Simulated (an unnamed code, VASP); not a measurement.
# What r²SCAN cost for LuSb

The system is a crystal of composition LuSb. A relaxation of cell and atoms at the r²SCAN+rVV10 level (8 atoms, 6×6×2 k mesh) needed 88 s in the unnamed code, on 4 threads of an AMD EPYC 9R45 (Zen 5).

Starting cell: 8 atoms, space group P6_3mc, edges of 5.061, 5.061 and 11.628 Å, angles of 90°, 90° and 120°, 32.24 Å³ per atom. Relaxation of cell and atoms, run with the unnamed code. Further output: fields on a grid. Settings: plane waves to 500 eV with PAW; a 6×6×2 k mesh; no spin polarisation. r²SCAN+rVV10 took 88 s on 4 threads of an AMD EPYC 9R45 (Zen 5). Result: relaxed volume 33.31 Å³/atom, gap 0.11 eV.

The cell is the same as at the start above. Single point with forces and stress, run with VASP 6.6.1. Settings: plane waves to 600 eV with PAW (Lu, Sb); a 6×6×2 k mesh; no spin polarisation; PBEsol with 1 MPI rank on an Intel Xeon. Result: no gap, pressure 0.2 GPa, largest force 0.021 eV/Å.

The r²SCAN+rVV10 run was launched with `dft run input.yaml --threads 4 --pin off --max-ram 4608MiB --backend cpu --events-out ev --progress --plain --runs-dir out`.

Times are wall-clock times, each measured once on a shared host, where other jobs can slow it. The unnamed code was a development build of December 2026, and later builds may differ in speed. Gaps are read on the k mesh, which can miss the band edges. Results belong to these settings; their convergence is not shown here.
